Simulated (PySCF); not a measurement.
# C5H2F3O at 3 levels of theory: results, times and hardware

C5H2F3O (SMILES Fc1ccc(F)c(F)[o+]1) has 11 atoms, and is taken here with a charge of +1 and with spin multiplicity 1. An NMR calculation at the PBE0/pcSseg-1 level (163 basis functions) finished in 16 s in PySCF, on 1 thread of an Intel Xeon 6975P-C (Granite Rapids). Every run below took under a minute.

Neighbour distances: C–F 1.29 to 1.31 Å, C–O 1.31 to 1.32 Å, C–C 1.38 to 1.40 Å, C–H 1.08 Å. NMR calculations, run with PySCF 2.14.0 (with in-house routines). Settings: density fitting. Hardware for each run: 1 thread of an Intel Xeon 6975P-C (Granite Rapids).

| Method | Basis | Mean C shielding (ppm) | Mean H shielding (ppm) | HOMO–LUMO gap (eV) | Wall time | Notes |
| --- | --- | --- | --- | --- | --- | --- |
| OLYP | pcseg-1 (136 functions) | 44.4 | 23.14 | 3.39 | 10 s | continuum solvent, tetrahydrofuran; also field gradients and a triplet excitation |
| PBE0 | pcSseg-1 (163 functions) | 32.2 | 22.74 | 5.20 | 16 s | also field gradients and fields on a grid |
| ωB97X-D | def2-SVPD (208 functions) | 48.4 | 23.10 | 8.70 | 24 s |  |

No ratio to OLYP/pcseg-1 is drawn for PBE0/pcSseg-1 or ωB97X-D/def2-SVPD, since the runs differ in settings.

Each time is the wall time of a single run on a host shared with other jobs, which makes it rough. The results hold for the settings shown, and need not be converged.
